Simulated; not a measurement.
# How long does CCSD(T) take for C2H11NOSi3?

C2H11NOSi3 (SMILES N[SiH]1C[SiH2]C[SiH2]O1) has 18 atoms, and is taken here as neutral and with spin multiplicity 1. A run at the CCSD(T)/def2-SVP level (165 basis functions) took 49 s, on 4 threads of an Arm Neoverse V1. Every run below took under a minute.

Neighbour distances include: Si–O 1.66 to 1.67 Å, Si–N 1.72 Å, Si–C 1.88 to 1.89 Å, Si–H 1.49 to 1.50 Å. Single points, computed with an electronic-structure code. Each run used 4 threads of an Arm Neoverse V1.
- PBE0 (def2-SVPD, 243 functions; also forces): 11 s; energy −1080.41707 hartree, HOMO–LUMO gap 7.90 eV, dipole 1.77 D
- MP2 (def2-TZVPP, 404 functions; 19 frozen orbitals): 18 s; energy −1079.70769 hartree, correlation energy −1.15799 hartree
- CCSD(T) (def2-SVP, 165 functions; 19 frozen orbitals): 49 s; energy −1079.00917 hartree, correlation energy −1.03015 hartree

No ratio to PBE0/def2-SVPD is drawn for MP2/def2-TZVPP or CCSD(T)/def2-SVP, since the runs differ in settings.

Another geometry was used too. Neighbour distances include: Si–O 1.62 to 1.63 Å, Si–N 1.72 Å, Si–C 1.90 Å, Si–H 1.46 to 1.47 Å. Single point, run with an electronic-structure code. Settings: def2-SVP (165 functions); no search from other starts. r²SCAN-D4 took 3.6 s on 4 threads of an Arm Neoverse V1. Result: energy −1080.80442 hartree.

The CCSD(T)/def2-SVP run was launched with `dft run input.yaml --threads 4 --pin off --max-ram 7830MiB --events-out events.jsonl --progress --plain --runs-dir runs`.

Each time is the wall time of a single run on a shared host, where other jobs can slow it. The program was a development build of December 2026, and later builds may differ in speed. Unless noted, its times include a search for a lower state from other starts. The results hold for the settings shown, and need not be converged.
